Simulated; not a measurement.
# GaPHS: results and run times by method

GaPHS has 4 atoms, and is taken here with a charge of +1 and with spin multiplicity 3, which need not be its ground state. A run at the CCSDT(Q)/cc-pVDZ level (68 basis functions) finished in 1.9 min, on 1 thread of an Arm Neoverse V2.

Neighbour distances: Ga–S 2.38 Å, Ga–P 2.72 Å, P–S 2.07 Å, P–H 1.42 Å. Single points, computed with an electronic-structure code. Settings: unrestricted. Hardware for each run: 1 thread of an Arm Neoverse V2.

| Method | Basis | Energy (hartree) | Correlation energy (hartree) | Wall time | Notes |
| --- | --- | --- | --- | --- | --- |
| BLYP | cc-pVDZ (68 functions) | −2664.74158 | – | 15 s |  |
| PBE | cc-pVDZ (68 functions) | −2664.04820 | – | 16 s |  |
| r²SCAN | cc-pVDZ (68 functions) | −2664.59348 | – | 28 s |  |
| HF | cc-pVDZ (68 functions) | −2661.80395 | – | 7.0 s |  |
| B3LYP | cc-pVDZ (68 functions) | −2664.74675 | – | 7.5 s |  |
| PBE0 | cc-pVDZ (68 functions) | −2664.14261 | – | 7.5 s |  |
| ωB97M-V | cc-pVDZ (68 functions) | −2664.51429 | – | 30 s |  |
| B2PLYP | cc-pVDZ (68 functions) | −2663.97564 | – | 13 s | 24 frozen orbitals |
| MP2 | 6-31G (57 functions) | −2661.66720 | −0.28036 | 10 s | 19 frozen orbitals; also forces |
| RPA@PBE | cc-pVDZ (68 functions) | −2662.23285 | −0.47633 | 22 s | 24 frozen orbitals |
| CCSD(T) | cc-pVDZ (68 functions) | −2662.10721 | −0.30326 | 26 s | 24 frozen orbitals |
| CCSDT(Q) | cc-pVDZ (68 functions) | −2662.10999 | −0.30602 | 1.9 min | 24 frozen orbitals |

No ratio to PBE/cc-pVDZ is drawn for the higher levels, because of different settings or searches for a lower state. CCSDT(Q)/cc-pVDZ lies 2.78 millihartree below CCSD(T)/cc-pVDZ.

The CCSDT(Q)/cc-pVDZ run was launched with `dft run in.yaml --threads 1 --pin off --events-out ev --progress --plain --max-ram 2393MiB`.

Each time is the wall time of a single run on a shared host, where other jobs can slow it. The program was a development build of December 2026, and later builds may differ in speed. Unless noted, its times include a search for a lower state from other starts. The results hold for the settings shown, and need not be converged.
